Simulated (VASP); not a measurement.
# How long does r²SCAN take for Rh?

The system is a crystal of composition Rh. A relaxation of cell and atoms at the r²SCAN level (3 atoms, 6×6×6 k mesh) needed 35 min in VASP, with 1 MPI rank on an AMD EPYC 7R43 (Zen 3).

Starting cell: 3 atoms, space group P6/mmm, edges of 4.490, 4.490 and 2.752 Å, angles of 90°, 90° and 120°, 16.01 Å³ per atom. Relaxations of cell and atoms, computed with VASP 6.6.1. Settings: a 6×6×6 k mesh; no spin polarisation.
- PBE (plane waves to 600 eV with PAW (Rh_pv)): 62 s with 1 MPI rank on an Intel Xeon 6975P-C (Granite Rapids); relaxed volume 14.46 Å³/atom, no gap
- PBEsol (plane waves to 500 eV with PAW (Rh_pv)): 2.0 min with 1 MPI rank on an Intel Xeon Platinum 8488C (Sapphire Rapids); relaxed volume 13.89 Å³/atom, no gap
- r²SCAN (plane waves to 600 eV with PAW (Rh_pv)): 35 min with 1 MPI rank on an AMD EPYC 7R43 (Zen 3); relaxed volume 14.17 Å³/atom, no gap

No ratio to PBE is drawn for r²SCAN, since the runs differ in hardware and settings. The cell relaxes to 14.17 Å³ per atom with r²SCAN, against 14.46 with PBE. The time of r²SCAN includes a first step with PBE, which took 74 s. A busy host probably lengthened the run of r²SCAN.

Each step of the r²SCAN run was launched with `mpirun -np 1 vasp_std > vasp.out`.

Each time is the wall time of a single run on a shared host, where other jobs can slow it. The results hold for the settings shown, and need not be converged.
